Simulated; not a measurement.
What PBE and HSE06 cost for NbMo23S48

The system is a supercell of composition NbMo23S48. A run at the HSE06 level (72 atoms, 1×1×1 shifted k mesh) took 79 s, on one NVIDIA H100 GPU and 4 threads of an AMD EPYC 7R13 (Zen 3), building on an earlier run.

Cell: 72 atoms, edges of 10.816, 10.816 and 12.083 Å, angles of 90°, 90° and 120°, 17.00 Å³ per atom. Single points with forces, run with an electronic-structure code. Settings: spin-polarised; total moment held. Each one ran with one NVIDIA H100 GPU and 4 threads of an AMD EPYC 7R13 (Zen 3).

Method  Basis                         k mesh         Gap (eV)  Largest force (eV/Å)  Net moment (μB)  Wall time  Notes
PBE     PAW (an earlier set), 420 eV  2×2×2 shifted  none      0.075                 1.00             28 s       started from an earlier run; also populations, field gradients and analysis of states
r²SCAN  PAW (an earlier set), 500 eV  1×1×1 shifted  0.09      0.206                 1.00             28 s
HSE06   PAW (an earlier set), 420 eV  1×1×1 shifted  –         0.561                 –                79 s       started from an earlier run; also populations, field gradients and analysis of states

No ratio to PBE is drawn for r²SCAN or HSE06, since the runs differ in settings. At one k point in this cell, the results of HSE06 may be off.

Times are wall-clock times, each measured once on a host shared with other jobs, which makes it rough. Other jobs may have used the GPU too. The times of the program are those of a development build of December 2026. With spin, its times can include a search for a lower state. Gaps lie between the cell's highest filled and lowest empty level on the k mesh. Results belong to these settings; their convergence is not shown here.
